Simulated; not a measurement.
# How long does CCSD(T) take for SnSi2H7?

SnSi2H7 (SMILES [SiH2][SnH2][SiH3]) has 10 atoms, and is taken here as neutral and with spin multiplicity 2. A run at the CCSD(T)/def2-SVP level (97 basis functions) needed 23 s, on 2 threads of an Arm Neoverse V2. Every run below took under a minute.

Neighbour distances: Sn–Si 2.56 to 2.58 Å, Sn–H 1.72 Å, Si–H 1.49 to 1.50 Å. Single points, run with an electronic-structure code. Settings: unrestricted; core potential. Each one ran with 2 threads of an Arm Neoverse V2.

| Method | Basis | Energy (hartree) | Correlation energy (hartree) | Wall time | Notes |
| --- | --- | --- | --- | --- | --- |
| MP2 | def2-TZVPP (232 functions) | −795.83515 | −0.57116 | 9.3 s | 14 frozen orbitals |
| CCSD(T) | def2-SVP (97 functions) | −795.42925 | −0.37849 | 23 s | 14 frozen orbitals |

No ratio is drawn from the two times, since the runs differ in settings.

Another geometry was used too. Neighbour distances: Sn–Si 2.51 to 2.58 Å, Sn–H 1.71 Å, Si–H 1.45 to 1.47 Å. Single point, run with an electronic-structure code. Settings: def2-SVP (97 functions); unrestricted; no search from other starts; core potential. r²SCAN-D4 took 3.9 s on 2 threads of an Arm Neoverse V2. Result: energy −797.25650 hartree.

The CCSD(T)/def2-SVP run was launched with `dft run input.yaml --threads 2 --pin off --max-ram 4350MiB --events-out events.jsonl --progress --plain --runs-dir runs`.

Each time is the wall time of a single run on a host shared with other jobs, which makes it rough. The times of the program are those of a development build of December 2026. Unless noted, its times include a search for a lower state from other starts. The results hold for the settings shown, and need not be converged.
